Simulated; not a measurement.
# Timings for Si3HOF: HF and r²SCAN

Si3HOF (SMILES F[SiH]1O[Si]#[Si]1) has 6 atoms, and is taken here as neutral and with spin multiplicity 1. A run at the r²SCAN-D4/def2-SVP level (87 basis functions) took 1.7 s, on 1 thread of an Intel Xeon 6975P-C (Granite Rapids).

Neighbour distances: Si–Si 2.32 to 2.37 Å, Si–F 1.63 Å, Si–O 1.66 to 1.68 Å, Si–H 1.46 Å. Single points, run with an electronic-structure code. Each one ran with 1 thread of an Intel Xeon 6975P-C (Granite Rapids).

| Method | Basis | Energy (hartree) | HOMO–LUMO gap (eV) | Wall time | Notes |
| --- | --- | --- | --- | --- | --- |
| r²SCAN-D4 | def2-SVP (87 functions) | −1043.57935 | 0.45 | 1.7 s | no search from other starts |
| HF | STO-3G (38 functions) | −1029.18373 | – | 0.22 s |  |

No cost ratio is given, since the runs differ in settings.

The r²SCAN-D4/def2-SVP run was launched with `dft run input.yaml --threads 1 --pin off --max-ram 2610MiB --events-out events.jsonl --progress --plain --runs-dir runs`.

Times are wall-clock times, each measured once on a host shared with other jobs, which makes it rough. The times of the program are those of a development build of December 2026. Unless noted, its times include a search for a lower state from other starts. Results belong to these settings; their convergence is not shown here.
